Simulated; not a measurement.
# Timings for C9H20ClN: PBE, PBE0 and more

C9H20ClN has 31 atoms, and is taken here with a charge of −1 and with spin multiplicity 2. A run at the PBE0-D4/def2-SVP level (258 basis functions) finished in 17 s, on 4 threads of an Intel Xeon 6975P-C (Granite Rapids).

Neighbour distances: C–N 1.50 to 1.52 Å, C–C 1.52 to 1.55 Å, C–H 1.10 to 1.12 Å. No bond of normal length joins C9H20N and Cl, which come within 2.24 Å. Single points, run with an electronic-structure code. Settings: def2-SVP (258 functions); unrestricted; no search from other starts. Each one ran with 4 threads of an Intel Xeon 6975P-C (Granite Rapids).

| Method | Energy (hartree) | Wall time | Notes |
| --- | --- | --- | --- |
| PBE-D4 | −868.69838 | 6.5 s | started from an earlier run |
| HF | −865.81582 | 9.0 s | started from an earlier run |
| PBE0-D4 | −868.80645 | 17 s |  |

No ratio to PBE-D4 is drawn for PBE0-D4, since the runs differ in settings. The highest filled level lies above zero in at least one run, where the extra charge is then held only by the finite basis.

The starting geometry is the same as above. Geometry optimisation, computed with an electronic-structure code. Settings: def2-SVP (258 functions); unrestricted; no search from other starts. r²SCAN-D4 took 62 s on 4 threads of an Intel Xeon 6975P-C (Granite Rapids). Result: energy −869.15349 hartree.

The highest filled level lies above zero in at least one run, where the extra charge is then held only by the finite basis.

The PBE0-D4 run was launched with `dft run in.yaml --threads 4 --pin off --events-out ev --progress --plain --max-ram 6963MiB`.

Times are wall-clock times, each measured once on a shared host, where other jobs can slow it. The program was a development build of December 2026, and later builds may differ in speed. The results hold for the settings shown, and need not be converged.
